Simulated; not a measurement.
# Li2NiCl4: results and run times by method

The system is a crystal of composition Li2NiCl4. A run at the r²SCAN level (7 atoms, 6×6×8 k mesh) finished in 75 s, on 1 thread of an Intel Xeon 6975P-C (Granite Rapids).

Cell: 7 atoms, space group Cmmm, edges of 6.307, 6.307 and 3.563 Å, angles of 90°, 90° and 109°, 19.14 Å³ per atom. Single points with populations, computed with an electronic-structure code. Settings: a 6×6×8 k mesh; spin-polarised. Hardware for each run: 1 thread of an Intel Xeon 6975P-C (Granite Rapids).

| Method | Basis | Gap (eV) | Pressure (GPa) | Largest force (eV/Å) | Net moment (μB) | Wall time | Notes |
| --- | --- | --- | --- | --- | --- | --- | --- |
| PBE | PAW, 420 eV | 1.26 | – | – | 2.00 | 19 s | started from an earlier run; also analysis of states |
| r²SCAN | PAW, 500 eV | 2.45 | −0.8 | 0.026 | 2.00 | 75 s | also forces and stress |

No ratio is drawn from the two times, since the runs differ in settings.

The r²SCAN run was launched with `dft run input.yaml --threads 1 --pin off --max-ram 2560MiB --backend cpu --events-out ev --progress --plain --runs-dir out`.

Times are wall-clock times, each measured once on a host shared with other jobs, which makes it rough. The times of the program are those of a development build of December 2026. With spin, its times can include a search for a lower state. Gaps are read on the k mesh, which can miss the band edges. Some runs may not have reached the lowest state. Results belong to these settings; their convergence is not shown here.
